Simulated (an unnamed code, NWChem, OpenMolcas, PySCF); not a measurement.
# How long does CCSD(T) take for CH5InO2?

CH5InO2 (SMILES [CH3][In]([OH])[OH]) has 9 atoms, and is taken here as neutral and with spin multiplicity 1. A run at the CCSD(T)/def2-SVP level (93 basis functions) finished in 34 s in the unnamed code, on 1 thread of an Arm Neoverse V2.

Neighbour distances: In–O 1.98 to 1.99 Å, In–C 2.13 Å, O–H 0.96 Å, C–H 1.09 Å. Single points, computed with the unnamed code. Settings: def2-SVP (93 functions); core potential. Each one ran with 1 thread of an Arm Neoverse V2.

| Method | Energy (hartree) | Correlation energy (hartree) | HOMO–LUMO gap (eV) | Wall time | Notes |
| --- | --- | --- | --- | --- | --- |
| BLYP | −381.46127 | – | 4.37 | 6.0 s |  |
| PBE | −381.34506 | – | 4.47 | 6.0 s |  |
| r²SCAN | −381.53097 | – | 5.15 | 12 s |  |
| HF | −379.57325 | – | 13.37 | 2.8 s |  |
| HSE06 | −381.33965 | – | 6.27 | 8.4 s |  |
| PBE0 | −381.35013 | – | 7.06 | 7.8 s |  |
| ωB97M-V | −381.43101 | – | 11.34 | 77 s |  |
| B2PLYP | −381.10698 | – | – | 11 s | 7 frozen orbitals |
| MP2 | −380.19396 | −0.62071 | – | 3.3 s | 7 frozen orbitals |
| RPA@PBE | −380.49800 | −0.97920 | – | 13 s | 7 frozen orbitals |
| CCSD(T) | −380.23861 | −0.66535 | – | 34 s | 7 frozen orbitals |

On like hardware and at like settings, ωB97M-V took about 13 times as long as PBE, MP2 about 0.55 times and RPA@PBE about 2.1 times. A ratio under one can come from fewer iterations or a quieter host. No ratio to PBE is drawn for B2PLYP or CCSD(T), since the runs differ in settings. MP2 gives 93 % of the correlation energy of CCSD(T).

The geometry is the same as above. Single points, computed with OpenMolcas 26.06. Settings: def2-SVP (93 functions); core potential. Hardware for each run: 1 thread of an AMD EPYC 7R43 (Zen 3).

| Method | Energy (hartree) | Correlation energy (hartree) | HOMO–LUMO gap (eV) | Dipole (D) | Notes |
| --- | --- | --- | --- | --- | --- |
| PBE | −381.34506 | – | 4.47 | 2.68 | also forces |
| r²SCAN | −381.53086 | – | 5.15 | 2.88 | also forces |
| HF | −379.57325 | – | 13.37 | 3.42 | also forces |
| B3LYP | −381.62836 | – | 6.41 | 2.90 | also forces |
| B2PLYP | −381.10698 | – | – | – | 7 frozen orbitals |
| MP2 | −380.19396 | −0.62071 | – | – | 7 frozen orbitals |

The geometry is the same as above. Single points, computed with NWChem 7.3.0. Settings: def2-SVP (93 functions); core potential. Each one ran with 1 thread of an AMD EPYC 7R43 (Zen 3).

| Method | Energy (hartree) | Correlation energy (hartree) | HOMO–LUMO gap (eV) | Dipole (D) | Notes |
| --- | --- | --- | --- | --- | --- |
| PBE | −381.34506 | – | – | 2.68 | also forces |
| HF | −379.57325 | – | 13.37 | 3.42 | also forces |
| B3LYP | −381.62836 | – | 6.41 | 2.90 | also forces |
| MP2 | −380.19396 | −0.62071 | – | – | 7 frozen orbitals; also forces |
| CCSD(T) | −380.23861 | −0.66535 | – | – | 7 frozen orbitals |

MP2 gives 93 % of the correlation energy of CCSD(T).

The geometry is the same as above. Single points with forces, run with PySCF 2.14.0. Hardware for each run: 1 thread of an Intel Xeon at 2.7 GHz.

| Method | Basis | Energy (hartree) | Correlation energy (hartree) | HOMO–LUMO gap (eV) | Dipole (D) | Notes |
| --- | --- | --- | --- | --- | --- | --- |
| BLYP | def2-SVP (93 functions) | −381.46127 | – | 4.37 | 2.66 | core potential |
| HF | def2-SVP (93 functions) | −379.57325 | – | 13.37 | 3.42 | core potential |
| PBE0 | def2-SVP (93 functions) | −381.35013 | – | 7.06 | 2.96 | core potential |
| MP2 | 3-21G (68 functions) | −5904.59876 | −0.37295 | – | – | 21 frozen orbitals |

The CCSD(T)/def2-SVP (unnamed code) run was launched with `dft run input.yaml --threads 1 --pin off --max-ram 3480MiB --events-out events.jsonl --progress --plain --runs-dir runs`.

Times are wall-clock times, each measured once on a shared host, where other jobs can slow it. The unnamed code was a development build of December 2026, and later builds may differ in speed. Unless noted, its times include a search for a lower state from other starts. Results belong to these settings; their convergence is not shown here.
